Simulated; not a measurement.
# InBiO2 at 2 levels of theory: results, times and hardware

The system is a crystal of composition InBiO2. A run at the r²SCAN level (4 atoms, 12×12×12 k mesh) took 17 s, on 1 thread of an Intel Xeon 6975P-C (Granite Rapids). Every run below took under a minute.

Cell: 4 atoms, space group R-3m, edges of 7.250 Å, angles of 27°, 17.37 Å³ per atom. Single points with forces and stress, run with an electronic-structure code. Settings: a 12×12×12 k mesh; no spin polarisation. Each run used 1 thread of an Intel Xeon 6975P-C (Granite Rapids).
- PBE (plane waves to 420 eV with PAW; also bands on a path, DOS, Bader charges, populations and fields on a grid): 44 s; no gap, pressure 0.0 GPa, largest force 0.000 eV/Å
- r²SCAN (plane waves to 500 eV with PAW): 17 s; no gap, pressure −4.0 GPa, largest force 0.209 eV/Å

No ratio is drawn from the two times, since the runs differ in settings.

The r²SCAN run was launched with `dft run input.yaml --threads 1 --pin off --max-ram 2560MiB --backend cpu --events-out ev --progress --plain --runs-dir out`.

Times are wall-clock times, each measured once on a shared host, where other jobs can slow it. The times of the program are those of a development build of December 2026. The results hold for the settings shown, and need not be converged.
